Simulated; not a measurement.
# How long does CCSD(T) take for BH4SeS?

BH4SeS has 7 atoms, and is taken here with a charge of +1 and with spin multiplicity 1. A run at the CCSD(T)/def2-TZVPP level (177 basis functions) needed 49 s, on 2 threads of an Arm Neoverse V1.

Neighbour distances: Se–S 2.23 Å, B–S 1.78 Å, Se–H 1.48 Å, B–H 1.19 Å. Single points, run with an electronic-structure code. Settings: def2-TZVPP (177 functions). Hardware for each run: 2 threads of an Arm Neoverse V1.

| Method | Energy (hartree) | Correlation energy (hartree) | HOMO–LUMO gap (eV) | Wall time | Notes |
| --- | --- | --- | --- | --- | --- |
| PBE-D4 | −2826.15069 | – | – | 2.0 s |  |
| r²SCAN-D4 | −2826.66600 | – | – | 4.1 s |  |
| B3LYP-D4 | −2826.79247 | – | – | 2.9 s |  |
| PBE0-D4 | −2826.26489 | – | 6.31 | 2.8 s |  |
| ωB97M-V | −2826.53912 | – | – | 9.5 s |  |
| CCSD(T) | −2824.74305 | −0.61236 | – | 49 s | 15 frozen orbitals |

At the same numerical settings on the same kind of machine, r²SCAN-D4 took about 2.0 times as long as PBE-D4, ωB97M-V about 4.8 times and CCSD(T) about 24 times.

The CCSD(T) run was launched with `dft run in.yaml --threads 2 --pin off --events-out ev --progress --plain --max-ram 4352MiB`.

Times are wall-clock times, each measured once on a host shared with other jobs, which makes it rough. The program was a development build of December 2026, and later builds may differ in speed. Unless noted, its times include a search for a lower state from other starts. The results hold for the settings shown, and need not be converged.
